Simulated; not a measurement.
# What PBE and CCSD(T) cost for C2H6BFOS

C2H6BFOS has 12 atoms, and is taken here as neutral and with spin multiplicity 1. A run at the CCSD(T)/def2-TZVPP level (281 basis functions) needed 7.5 min, on 4 threads of an Arm Neoverse V1. Every run below took under ten minutes.

Neighbour distances include: C–S 1.71 to 1.80 Å, B–F 1.39 Å, C–O 1.30 Å, B–C 1.57 Å. Single points, computed with an electronic-structure code. Each run used 4 threads of an Arm Neoverse V1.

| Method | Basis | Energy (hartree) | Correlation energy (hartree) | HOMO–LUMO gap (eV) | Dipole (D) | Wall time | Notes |
| --- | --- | --- | --- | --- | --- | --- | --- |
| PBE-D4 | def2-TZVPP (281 functions) | −677.58491 | – | 3.25 | 7.79 | 3.4 s | also forces |
| r²SCAN-D4 | def2-TZVPP (281 functions) | −677.90018 | – | 3.67 | 8.00 | 7.0 s | also forces |
| PBE0-D4 | def2-TZVPP (281 functions) | −677.62539 | – | 5.41 | – | 4.3 s |  |
| ωB97M-V | def2-TZVPP (281 functions) | −677.93833 | – | 9.69 | 8.30 | 16 s | also forces |
| ωB97X-V | def2-TZVPP (281 functions) | −677.91184 | – | 9.86 | – | 11 s |  |
| B2PLYP | def2-TZVPP (281 functions) | −677.73257 | – | – | – | 8.5 s | 10 frozen orbitals |
| MP2 | def2-QZVPP (535 functions) | −677.08564 | −1.20057 | – | – | 38 s | 10 frozen orbitals |
| CCSD(T) | def2-TZVPP (281 functions) | −677.06573 | −1.20473 | – | – | 7.5 min | 10 frozen orbitals |

At the same numerical settings on the same kind of machine, r²SCAN-D4/def2-TZVPP took about 2.1 times as long as PBE-D4/def2-TZVPP, and ωB97M-V/def2-TZVPP about 4.6 times. No ratio to PBE-D4/def2-TZVPP is drawn for the other higher levels, since the runs differ in settings.

The CCSD(T)/def2-TZVPP run was launched with `dft run in.yaml --threads 4 --pin off --events-out ev --progress --plain --max-ram 10444MiB`.

Times are wall-clock times, each measured once on a host shared with other jobs, which makes it rough. The program was a development build of December 2026, and later builds may differ in speed. Unless noted, its times include a search for a lower state from other starts. The results hold for the settings shown, and need not be converged.
